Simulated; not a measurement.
# What PBE and HSE06 cost for Cd27Te26Se

The system is a supercell of composition Cd27Te26Se with a charge of +1 per cell. A run at the HSE06 level (54 atoms, 1×1×1 shifted k mesh) took 3.6 min, on one NVIDIA H100 GPU and 2 threads of an AMD EPYC 7R13 (Zen 3), building on an earlier run. Every run below took under five minutes.

Cell: 54 atoms, edges of 13.908 Å, angles of 60°, 35.23 Å³ per atom. Single points with forces, run with an electronic-structure code. Settings: spin-polarised; total moment held. Each run used one NVIDIA H100 GPU and 2 threads of an AMD EPYC 7R13 (Zen 3).
- PBE (plane waves to 420 eV with PAW (an earlier set); 2×2×2 shifted mesh; started from an earlier run; also populations, field gradients and analysis of states): 75 s; no gap, largest force 0.060 eV/Å, net moment 1.00 μB
- r²SCAN (plane waves to 500 eV with PAW (an earlier set); 2×2×2 shifted mesh): 43 s; no gap, largest force 0.060 eV/Å, net moment 1.00 μB
- HSE06 (plane waves to 420 eV with PAW (an earlier set); 1×1×1 shifted mesh; started from an earlier run; also populations, field gradients and analysis of states): 3.6 min; largest force 0.020 eV/Å

No ratio to PBE is drawn for r²SCAN or HSE06, since the runs differ in settings. At one k point in this cell, the results of HSE06 may be off.

Each time is the wall time of a single run on a host shared with other jobs, which makes it rough. Other jobs may have used the GPU too. The program was a development build of December 2026, and later builds may differ in speed. With spin, its times can include a search for a lower state. Results belong to these settings; their convergence is not shown here.
